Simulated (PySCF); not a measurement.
# Timings for C5H12NPS: ωB97X-D and PBE0

C5H12NPS (SMILES CP1(=N)CCSCC1) has 20 atoms, and is taken here as neutral and with spin multiplicity 1. An NMR calculation at the PBE0/pcSseg-1 level (210 basis functions) needed 36 s in PySCF, on 1 thread of an Arm Neoverse V1. Every run below took under a minute.

Neighbour distances include: P–N 1.57 Å, C–S 1.82 Å, C–P 1.82 to 1.84 Å, C–C 1.52 Å. NMR calculations, run with PySCF 2.14.0 (with in-house routines). Settings: pcSseg-1 (210 functions); density fitting. Each run used 1 thread of an Arm Neoverse V1.
- PBE0 (continuum solvent, dimethylsulfoxide): 36 s; mean C shielding 155.5 ppm, mean H shielding 29.43 ppm, HOMO–LUMO gap 7.52 eV
- ωB97X-D: 46 s; mean C shielding 155.4 ppm, mean H shielding 29.78 ppm, HOMO–LUMO gap 10.75 eV

No ratio is drawn from the two times, since the runs differ in settings.

Each time is the wall time of a single run on a shared host, where other jobs can slow it. Results belong to these settings; their convergence is not shown here.
